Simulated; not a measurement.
What PBE and PBE0 cost for WN4H6

WN4H6 has 11 atoms, and is taken here with a charge of +1 and with spin multiplicity 2. A run at the PBE0-D4/def2-TZVP level (200 basis functions) needed 7.0 s, on 4 threads of an Arm Neoverse V2, building on an earlier run.

Neighbour distances: W–N 1.78 to 1.97 Å, N–H 1.02 Å. Single points, run with an electronic-structure code. Settings: def2-TZVP (200 functions); unrestricted; no search from other starts; core potential; started from an earlier run. Each run used 4 threads of an Arm Neoverse V2.

Method     Energy (hartree)  Wall time
PBE-D4     −289.42981        3.9 s
r²SCAN-D4  −289.54742        10 s
PBE0-D4    −289.35046        7.0 s

No ratio to PBE-D4 is drawn for r²SCAN-D4 or PBE0-D4, because of a start from an earlier run.

The PBE0-D4 run was launched with:
    dft run in.yaml --threads 4 --pin off --events-out ev --progress --plain --max-ram 3916MiB

Each time is the wall time of a single run on a shared host, where other jobs can slow it. The program was a development build of December 2026, and later builds may differ in speed. The results hold for the settings shown, and need not be converged.
